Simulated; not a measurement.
# SiN2H5F at 2 levels of theory: results, times and hardware

SiN2H5F (SMILES NN[SiH2]F) has 9 atoms, and is taken here as neutral and with spin multiplicity 1. A run at the r²SCAN-D4/def2-SVP level (85 basis functions) needed 1.4 s, on 2 threads of an Arm Neoverse V1. Every run below took under ten seconds.

Neighbour distances include: Si–F 1.60 Å, Si–N 1.71 Å, N–N 1.42 Å, Si–H 1.46 Å. Single points, computed with an electronic-structure code. Each run used 2 threads of an Arm Neoverse V1.

| Method | Basis | Energy (hartree) | Wall time | Notes |
| --- | --- | --- | --- | --- |
| r²SCAN-D4 | def2-SVP (85 functions) | −501.48822 | 1.4 s | no search from other starts |
| HF | STO-3G (29 functions) | −494.01554 | 0.10 s |  |

No cost ratio is given, since the runs differ in settings.

The r²SCAN-D4/def2-SVP run was launched with `dft run input.yaml --threads 2 --pin off --max-ram 4350MiB --events-out events.jsonl --progress --plain --runs-dir runs`.

Times are wall-clock times, each measured once on a host shared with other jobs, which makes it rough. The times of the program are those of a development build of December 2026. Unless noted, its times include a search for a lower state from other starts. Results belong to these settings; their convergence is not shown here.
